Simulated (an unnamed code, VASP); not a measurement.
# How long does PBE0 take for LaSb?

The system is a crystal of composition LaSb. A run at the PBE0 level (4 atoms, 6×6×2 k mesh) needed 82 min in VASP, with 1 MPI rank on an Intel Xeon.

Cell: 4 atoms, space group P6_3/mmc, edges of 4.581, 4.581 and 8.031 Å, angles of 90°, 90° and 120°, 36.49 Å³ per atom. Single points with forces and stress, computed with VASP 6.6.1. Settings: no spin polarisation.

| Method | Basis | k mesh | Gap (eV) | Pressure (GPa) | Wall time | Hardware |
| --- | --- | --- | --- | --- | --- | --- |
| PBE | PAW (La, Sb), 500 eV | 6×6×4 | none | −0.2 | 60 s | 1 MPI rank, AMD EPYC (Zen 5) |
| r²SCAN | PAW (La, Sb), 550 eV | 6×6×2 | none | 0.0 | 3.3 min | 1 MPI rank, Intel Xeon |
| PBE0 | PAW (La, Sb), 400 eV | 6×6×2 | none | −1.0 | 82 min | 1 MPI rank, Intel Xeon |

No ratio to PBE is drawn for r²SCAN or PBE0, since the runs differ in hardware and settings. The times of r²SCAN and PBE0 include a first step with PBE, which took 48 s and 37 s.

Starting cell: 4 atoms, space group P6_3/mmc, edges of 5.560, 5.560 and 6.485 Å, angles of 90°, 90° and 120°, 43.41 Å³ per atom. Relaxations of cell and atoms, run with the unnamed code. Settings: a 6×6×4 k mesh; no spin polarisation. Each run used 2 threads of an Arm Neoverse V1.

| Method | Basis | Relaxed volume (Å³/atom) | Gap (eV) |
| --- | --- | --- | --- |
| PBEsol | PAW, 420 eV | 41.65 | none |
| r²SCAN | PAW, 500 eV | 43.44 | 0.18 |

Starting cell: 4 atoms, space group P6_3/mmc, edges of 5.555, 5.555 and 6.501 Å, angles of 90°, 90° and 120°, 43.44 Å³ per atom. Relaxation of cell and atoms, run with the unnamed code. Further output: fields on a grid. Settings: plane waves to 420 eV with PAW; a 6×6×2 k mesh; no spin polarisation. HSE06 result: relaxed volume 43.23 Å³/atom, gap 0.11 eV.

Each step of the PBE0 run was launched with `mpirun -np 1 vasp_std > vasp.out`.

Each time is the wall time of a single run on a host shared with other jobs, which makes it rough. The unnamed code was a development build of December 2026. Gaps are read on the k mesh, which can miss the band edges. The results hold for the settings shown, and need not be converged.
